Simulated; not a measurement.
What PBE and PBE0 cost for C5FeO5

C5FeO5 has 11 atoms, and is taken here with a charge of −1 and with spin multiplicity 2. A run at the PBE0-D4/def2-TZVPD level (433 basis functions) finished in 2.2 min, on 4 threads of an Intel Xeon 6975P-C (Granite Rapids). Every run below took under five minutes.

Neighbour distances: Fe–C 1.79 to 1.80 Å, C–O 1.15 Å. Single points, computed with an electronic-structure code. Settings: def2-TZVPD (433 functions); unrestricted; no search from other starts. Hardware for each run: 4 threads of an Intel Xeon 6975P-C (Granite Rapids).

Method     Energy (hartree)  Wall time  Notes
PBE-D4     −1829.94866       65 s       started from an earlier run
r²SCAN-D4  −1830.44676       2.3 min    started from an earlier run
PBE0-D4    −1829.83940       2.2 min

No ratio to PBE-D4 is drawn for r²SCAN-D4 or PBE0-D4, because of different settings or a start from an earlier run. The highest filled level lies above zero in at least one run, where the extra charge is then held only by the finite basis.

The PBE0-D4 run was launched with:
    dft run in.yaml --threads 4 --pin off --events-out ev --progress --plain --max-ram 8704MiB

Each time is the wall time of a single run on a shared host, where other jobs can slow it. The times of the program are those of a development build of December 2026. The results hold for the settings shown, and need not be converged.
